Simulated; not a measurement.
How long does CCSD(T) take for C5H2ClNS?

C5H2ClNS (SMILES C#Cc1csc(Cl)n1) has 10 atoms, and is taken here as neutral and with spin multiplicity 1. A run at the CCSD(T)/def2-SVP level (130 basis functions) finished in 47 s, on 2 threads of an Intel Xeon at 2.5 GHz (Skylake/Cascade Lake). Every run below took under a minute.

Neighbour distances include: C–Cl 1.71 Å, C–S 1.71 to 1.74 Å, C–N 1.28 to 1.38 Å, C–C 1.21 to 1.43 Å. Single points, run with an electronic-structure code. Each one ran with 2 threads of an Intel Xeon at 2.5 GHz (Skylake/Cascade Lake).

Method   Basis                       Energy (hartree)  Correlation energy (hartree)  Wall time  Notes
MP2      def2-TZVPP (298 functions)  −1103.32662       −1.32199                      30 s       16 frozen orbitals
CCSD(T)  def2-SVP (130 functions)    −1102.56920       −1.14350                      47 s       16 frozen orbitals

No cost ratio is given, since the runs differ in settings.

Another geometry was used too. Neighbour distances include: C–Cl 1.69 Å, C–S 1.72 to 1.76 Å, C–N 1.28 to 1.36 Å, C–C 1.20 to 1.41 Å. Single point, run with an electronic-structure code. Settings: def2-SVP (130 functions); no search from other starts. r²SCAN-D4 took 5.7 s on 2 threads of an Intel Xeon at 2.5 GHz (Skylake/Cascade Lake). Result: energy −1104.14819 hartree, HOMO–LUMO gap 4.00 eV.

The CCSD(T)/def2-SVP run was launched with:
    dft run input.yaml --threads 2 --pin off --max-ram 5220MiB --events-out events.jsonl --progress --plain --runs-dir runs

Times are wall-clock times, each measured once on a host shared with other jobs, which makes it rough. The program was a development build of December 2026, and later builds may differ in speed. Unless noted, its times include a search for a lower state from other starts. Results belong to these settings; their convergence is not shown here.
